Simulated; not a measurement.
# BHF4 at 11 levels of theory: results, times and hardware

BHF4 (SMILES F.FB(F)F) has 6 atoms, and is taken here as neutral and with spin multiplicity 1. A run at the CCSD(T)/def2-TZVPPD level (214 basis functions) took 58 s, on 4 threads of an Intel Xeon Platinum 8259CL (Cascade Lake).

Neighbour distances: B–F 1.31 to 1.32 Å, F–H 0.92 Å. No bond of normal length joins HF and BF3, which come within 2.45 Å. Single points, computed with an electronic-structure code. Hardware for each run: 4 threads of an Intel Xeon Platinum 8259CL (Cascade Lake).

| Method | Basis | Energy (hartree) | Correlation energy (hartree) | Wall time | Notes |
| --- | --- | --- | --- | --- | --- |
| PBE-D4 | def2-TZVPPD (214 functions) | −424.78936 | – | 1.1 s |  |
| revPBE-D4 | def2-TZVPPD (214 functions) | −425.06397 | – | 1.3 s |  |
| B97M-V | def2-TZVPPD (214 functions) | −425.07320 | – | 3.8 s |  |
| r²SCAN-D4 | def2-TZVPPD (214 functions) | −425.02959 | – | 1.9 s |  |
| HF | STO-3G (26 functions) | −417.24199 | – | 0.10 s |  |
| B3LYP-D4 | def2-TZVPPD (214 functions) | −425.21800 | – | 1.9 s |  |
| HSE06-D4 | def2-TZVPPD (214 functions) | −424.77596 | – | 2.0 s |  |
| ωB97M-V | def2-TZVPPD (214 functions) | −425.10531 | – | 4.3 s |  |
| B2PLYP | def2-TZVPPD (214 functions) | −424.98308 | – | 3.4 s | 5 frozen orbitals |
| MP2 | def2-QZVPPD (360 functions) | −424.64519 | −1.21311 | 9.5 s | 5 frozen orbitals |
| CCSD(T) | def2-TZVPPD (214 functions) | −424.56270 | −1.14876 | 58 s | 5 frozen orbitals |

With matching settings and hardware, ωB97M-V/def2-TZVPPD took about 3.7 times as long as PBE-D4/def2-TZVPPD, B2PLYP/def2-TZVPPD about 2.9 times and CCSD(T)/def2-TZVPPD about 50 times. No ratio to PBE-D4/def2-TZVPPD is drawn for MP2/def2-QZVPPD, since the runs differ in settings.

The CCSD(T)/def2-TZVPPD run was launched with `dft run in.yaml --threads 4 --pin off --events-out ev --progress --plain --max-ram 9574MiB`.

Each time is the wall time of a single run on a host shared with other jobs, which makes it rough. The program was a development build of December 2026, and later builds may differ in speed. Unless noted, its times include a search for a lower state from other starts. Results belong to these settings; their convergence is not shown here.
